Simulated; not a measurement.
# Al7F6 at 9 levels of theory: results, times and hardware

Al7F6 has 13 atoms, and is taken here as neutral and with spin multiplicity 2. A run at the RPA@PBE/def2-SVP level (210 basis functions) finished in 17 s, on 4 threads of an Arm Neoverse V2, building on an earlier run. Every run below took under five minutes.

Neighbour distances: Al–Al 2.73 to 2.92 Å, Al–F 1.81 to 2.05 Å. Single points, run with an electronic-structure code. Settings: unrestricted; no search from other starts. Each run used 4 threads of an Arm Neoverse V2.

| Method | Basis | Energy (hartree) | Correlation energy (hartree) | Wall time | Notes |
| --- | --- | --- | --- | --- | --- |
| LDA | def2-SVP (210 functions) | −2284.45898 | – | 4.3 s | started from an earlier run |
| PBE-D4 | def2-SVP (210 functions) | −2294.06967 | – | 9.0 s | started from an earlier run |
| r²SCAN-D4 | def2-SVP (210 functions) | −2295.10965 | – | 30 s | started from an earlier run |
| HF | 6-31G (145 functions) | −2290.23334 | – | 7.5 s |  |
| B3LYP-D4 | 6-31G (145 functions) | −2296.44317 | – | 12 s |  |
| PBE0-D4 | def2-SVP (210 functions) | −2294.19622 | – | 18 s | started from an earlier run |
| B2GP-PLYP | 6-31G* (210 functions) | −2294.74680 | – | 2.0 min | 41 frozen orbitals; also forces |
| MP2 | def2-SVP (210 functions) | −2290.95405 | −1.49726 | 19 s | 41 frozen orbitals; started from an earlier run |
| RPA@PBE | def2-SVP (210 functions) | −2291.67808 | −2.36687 | 17 s | 41 frozen orbitals; started from an earlier run |

At the same numerical settings on the same kind of machine, B3LYP-D4/6-31G took about 1.5 times as long as HF/6-31G. No ratio to HF/6-31G is drawn for the other higher levels, since the runs differ in settings. ⟨S²⟩ of the unrestricted determinant reaches 1.48, against 0.75 for a pure spin state.

The RPA@PBE/def2-SVP run was launched with `dft run in.yaml --threads 4 --pin off --events-out ev --progress --plain --max-ram 6963MiB`.

Times are wall-clock times, each measured once on a shared host, where other jobs can slow it. The times of the program are those of a development build of December 2026. The results hold for the settings shown, and need not be converged.
